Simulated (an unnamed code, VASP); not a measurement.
# K6Ta8Sn2O24 at 3 levels of theory: results, times and hardware

The system is a supercell of composition K6Ta8Sn2O24. A run at the HSE06 level (40 atoms, 1×1×1 shifted k mesh) needed 2.3 min in the unnamed code, on 8 threads of an Arm Neoverse V1.

Cell: 40 atoms, edges of 7.971 Å, angles of 90°, 12.66 Å³ per atom. Single points with forces, populations and analysis of states, run with the unnamed code. Settings: a 1×1×1 shifted k mesh; no spin polarisation; symmetry off. Each run used 8 threads of an Arm Neoverse V1.
- r²SCAN (plane waves to 500 eV with PAW): 21 s; gap 0.13 eV, largest force 0.189 eV/Å
- HSE06 (plane waves to 420 eV with PAW): 2.3 min; gap 0.40 eV, largest force 0.143 eV/Å

No ratio is drawn from the two times, since the runs differ in settings. At one k point in this cell, the results of HSE06 may be off.

Cell: 40 atoms, edges of 7.971 Å, angles of 90°, 12.66 Å³ per atom. Its atoms' positions may differ from those above. Single points with forces and stress, computed with VASP 6.6.1. Settings: plane waves to 520 eV with PAW (K_sv, O, Sn_d, Ta_pv); a 1×1×1 shifted k mesh; no spin polarisation; symmetry off. Hardware for each run: 1 MPI rank on an Intel Xeon Platinum 8259CL (Cascade Lake).
- PBEsol: gap 0.10 eV, pressure 3.5 GPa, largest force 0.224 eV/Å
- r²SCAN: gap 0.09 eV, pressure 4.9 GPa, largest force 0.205 eV/Å

The HSE06 run was launched with `dft run in.yaml --threads 8 --pin off --max-ram 13300MiB --runs-dir r --events-out ev --progress --plain`.

Times are wall-clock times, each measured once on a shared host, where other jobs can slow it. The times of the unnamed code are those of a development build of December 2026. Gaps lie between the cell's highest filled and lowest empty level on the k mesh. The 1×1×1 mesh is coarse, and a denser one would cost more. The results hold for the settings shown, and need not be converged.
